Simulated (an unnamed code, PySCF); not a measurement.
Timings for C5H5FO: r²SCAN, CCSD(T) and more

C5H5FO (SMILES C=CC=C(F)C=O) has 12 atoms, and is taken here as neutral and with spin multiplicity 1. A run at the CCSD(T)/def2-SVP level (123 basis functions) took 13 s in the unnamed code, on 2 threads of an Intel Xeon 6975P-C (Granite Rapids).

Neighbour distances: C–F 1.33 Å, C–O 1.21 Å, C–C 1.34 to 1.47 Å, C–H 1.09 to 1.12 Å. Single points, computed with the unnamed code. Each run used 2 threads of an Intel Xeon 6975P-C (Granite Rapids).

Method   Basis                       Energy (hartree)  Correlation energy (hartree)  Wall time  Notes
MP2      def2-TZVPP (287 functions)  −367.90641        −1.26029                      8.4 s      7 frozen orbitals
CCSD(T)  def2-SVP (123 functions)    −367.30909        −1.09303                      13 s       7 frozen orbitals

No cost ratio is given, since the runs differ in settings.

Another geometry was used too. Neighbour distances: C–F 1.36 Å, C–O 1.21 Å, C–C 1.33 to 1.46 Å, C–H 1.08 to 1.11 Å. NMR calculation, run with PySCF 2.14.0 (with in-house routines). Settings: pcSseg-1 (144 functions); density fitting; PBE0. Result: mean C shielding 34.1 ppm, mean H shielding 24.37 ppm, HOMO–LUMO gap 4.64 eV.

Another geometry was used too. Neighbour distances: C–F 1.35 Å, C–O 1.21 Å, C–C 1.33 to 1.46 Å, C–H 1.08 to 1.10 Å. Single point, run with the unnamed code. Settings: def2-SVP (123 functions); no search from other starts. r²SCAN-D4 took 1.4 s on 2 threads of an Intel Xeon 6975P-C (Granite Rapids). Result: energy −368.08035 hartree, HOMO–LUMO gap 3.14 eV.

The CCSD(T)/def2-SVP run was launched with:
    dft run input.yaml --threads 2 --pin off --max-ram 5220MiB --events-out events.jsonl --progress --plain --runs-dir runs

Times are wall-clock times, each measured once on a host shared with other jobs, which makes it rough. The times of the unnamed code are those of a development build of December 2026. Unless noted, its times include a search for a lower state from other starts. The results hold for the settings shown, and need not be converged.
